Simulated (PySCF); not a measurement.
# How long does M06-2X take for C2H6BBrS2?

C2H6BBrS2 (SMILES CSB(Br)SC) has 12 atoms, and is taken here as neutral and with spin multiplicity 1. A run at the M06-2X/def2-TZVP level (251 basis functions) finished in 69 s in PySCF, on 1 thread of an Arm Neoverse N1. Every run below took under five minutes.

Neighbour distances: B–Br 1.93 Å, C–S 1.81 Å, B–S 1.80 Å, C–H 1.10 Å. Single point, run with PySCF 2.14.0 (with in-house routines). Settings: ma-def2-SVP (164 functions); density fitting; continuum solvent, ethanol. ωB97X-D3(BJ) took 7.7 s on 1 thread of an Arm Neoverse V1. Result: energy −3474.70301 hartree, HOMO–LUMO gap 10.34 eV, dipole 2.14 D.

Another geometry was used too. Neighbour distances: B–Br 1.93 Å, C–S 1.81 Å, B–S 1.79 to 1.80 Å, C–H 1.10 Å. Single point with fields on a grid, computed with PySCF 2.14.0 (with in-house routines). Settings: def2-TZVP (251 functions); density fitting. M06-2X took 69 s on 1 thread of an Arm Neoverse N1. Result: energy −3475.32422 hartree, HOMO–LUMO gap 7.89 eV, dipole 1.16 D.

Times are wall-clock times, each measured once on a shared host, where other jobs can slow it. Results belong to these settings; their convergence is not shown here.
